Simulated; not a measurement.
How long does r²SCAN take for C4H11BN2?

C4H11BN2 (SMILES CC#CBNC.N) has 18 atoms, and is taken here as neutral and with spin multiplicity 1. A run at the r²SCAN-D4/def2-SVP level (153 basis functions) took 2.1 s, on 4 threads of an Arm Neoverse V1. Every run below took under ten seconds.

Neighbour distances include: C–N 1.44 Å, C–C 1.21 to 1.45 Å, B–N 1.38 Å, B–C 1.52 Å. No bond of normal length joins C4H8BN and NH3, which come within 2.61 Å. Single points, run with an electronic-structure code. Each run used 4 threads of an Arm Neoverse V1.

Method     Basis                     Energy (hartree)  Wall time  Notes
r²SCAN-D4  def2-SVP (153 functions)  −292.98498        2.1 s      no search from other starts
HF         STO-3G (46 functions)     −287.83425        0.20 s

No ratio is drawn from the two times, since the runs differ in settings.

The r²SCAN-D4/def2-SVP run was launched with:
    dft run input.yaml --threads 4 --pin off --max-ram 7830MiB --events-out events.jsonl --progress --plain --runs-dir runs

Each time is the wall time of a single run on a shared host, where other jobs can slow it. The times of the program are those of a development build of December 2026. Unless noted, its times include a search for a lower state from other starts. Results belong to these settings; their convergence is not shown here.
